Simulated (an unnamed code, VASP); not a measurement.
# How long does HSE06 take for Pt3Ag?

The system is a crystal of composition Pt3Ag. A run at the HSE06 level (4 atoms, 4×4×4 k mesh) took 21 s in the unnamed code, on 2 threads of an Arm Neoverse V2.

Cell: 4 atoms, space group Pm-3m, edges of 3.900 Å, angles of 90°, 14.83 Å³ per atom. Single points with forces and stress, run with the unnamed code. Settings: no spin polarisation.

| Method | Basis | k mesh | Gap (eV) | Pressure (GPa) | Wall time | Hardware | Notes |
| --- | --- | --- | --- | --- | --- | --- | --- |
| LDA | all-electron LAPW | 7×7×7 | none | 2.2 | 52 s | 2 threads, Arm Neoverse V1 | also bands on a path |
| PBEsol | all-electron LAPW | 7×7×7 | none | 7.9 | 53 s | 2 threads, Arm Neoverse V1 | also bands on a path |
| r²SCAN | PAW, 500 eV | 7×7×7 | none | 13.2 | 4.3 s | 2 threads, Arm Neoverse V1 |  |
| HSE06 | PAW, 420 eV | 4×4×4 | none | 11.9 | 21 s | 2 threads, Arm Neoverse V2 | also DOS and fields on a grid |
| PBE0 | PAW, 420 eV | 4×4×4 | none | 12.3 | 29 s | 2 threads, Arm Neoverse V2 | also DOS |

No ratio to LDA is drawn for r²SCAN, HSE06 or PBE0, since the runs differ in hardware or settings.

The starting cell is the same as above. Relaxations of cell and atoms, computed with VASP 6.6.1. Settings: no spin polarisation.

| Method | Basis | k mesh | Relaxed volume (Å³/atom) | Gap (eV) |
| --- | --- | --- | --- | --- |
| PBEsol | PAW (Ag, Pt), 600 eV | 12×12×12 | 15.28 | none |
| r²SCAN | PAW (Ag, Pt), 550 eV | 11×11×11 | 15.67 | none |

The HSE06 run was launched with `dft run input.yaml --threads 2 --pin off --max-ram 5632MiB --backend cpu --events-out ev --progress --plain --runs-dir out`.

Times are wall-clock times, each measured once on a shared host, where other jobs can slow it. The unnamed code was a development build of December 2026, and later builds may differ in speed. Results belong to these settings; their convergence is not shown here.
